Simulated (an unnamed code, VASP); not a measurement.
# What r²SCAN cost for W2MoS6

The system is a crystal of composition W2MoS6. A relaxation of cell and atoms at the r²SCAN+rVV10 level (9 atoms, 6×6×4 k mesh) finished in 74 s in the unnamed code, on 4 threads of an Arm Neoverse V2.

Starting cell: 9 atoms, space group P4/mmm, edges of 4.437, 4.437 and 9.329 Å, angles of 90°, 20.41 Å³ per atom. Relaxation of cell and atoms, computed with the unnamed code. Settings: plane waves to 500 eV with PAW; a 6×6×4 k mesh; no spin polarisation. r²SCAN+rVV10 took 74 s on 4 threads of an Arm Neoverse V2. Result: relaxed volume 20.99 Å³/atom, no gap.

The cell is the same as at the start above. Single point with forces, stress and fields on a grid, run with VASP 6.6.1. Settings: plane waves to 500 eV with PAW (Mo_sv, S, W_sv); a 4×4×2 k mesh; no spin polarisation; PBEsol. Result: no gap, pressure 0.2 GPa.

The r²SCAN+rVV10 run was launched with `dft run input.yaml --threads 4 --pin off --max-ram 4608MiB --backend cpu --events-out ev --progress --plain --runs-dir out`.

Times are wall-clock times, each measured once on a shared host, where other jobs can slow it. The unnamed code was a development build of December 2026, and later builds may differ in speed. The results hold for the settings shown, and need not be converged.
